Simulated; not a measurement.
# The cost of calculations on Pt2H3

Pt2H3 has 5 atoms, and is taken here with a charge of −1 and with spin multiplicity 3, which need not be its ground state. A run at the RPA@PBE/def2-TZVPD level (113 basis functions) finished in 3.4 s, on 4 threads of an Arm Neoverse V1, building on an earlier run. Every run below took under a minute.

Neighbour distances: Pt–Pt 2.48 Å, Pt–H 1.55 to 1.88 Å. Single points, computed with an electronic-structure code. Settings: def2-TZVPD (113 functions); unrestricted; no search from other starts; core potential; started from an earlier run. Each one ran with 4 threads of an Arm Neoverse V1.

| Method | Energy (hartree) | Correlation energy (hartree) | Wall time | Notes |
| --- | --- | --- | --- | --- |
| PBE-D4 | −240.62789 | – | 2.1 s |  |
| B97M-V | −240.48557 | – | 7.5 s |  |
| r²SCAN-D4 | −240.63931 | – | 4.5 s |  |
| BHLYP-D4 | −240.20411 | – | 6.5 s |  |
| r²SCAN0-D4 | −240.49415 | – | 11 s |  |
| r²SCANh-D4 | −240.58048 | – | 4.8 s |  |
| PBE-QIDH | −240.12354 | – | 6.0 s | no frozen orbitals |
| RPA@PBE | −239.78051 | −1.29898 | 3.4 s | no frozen orbitals |

No ratio to PBE-D4 is drawn for the higher levels, because of a start from an earlier run. The highest filled level lies above zero in at least one run, where the extra charge is then held only by the finite basis.

The RPA@PBE run was launched with `dft run in.yaml --threads 4 --pin off --events-out ev --progress --plain --max-ram 3916MiB`.

Times are wall-clock times, each measured once on a host shared with other jobs, which makes it rough. The times of the program are those of a development build of December 2026. Results belong to these settings; their convergence is not shown here.
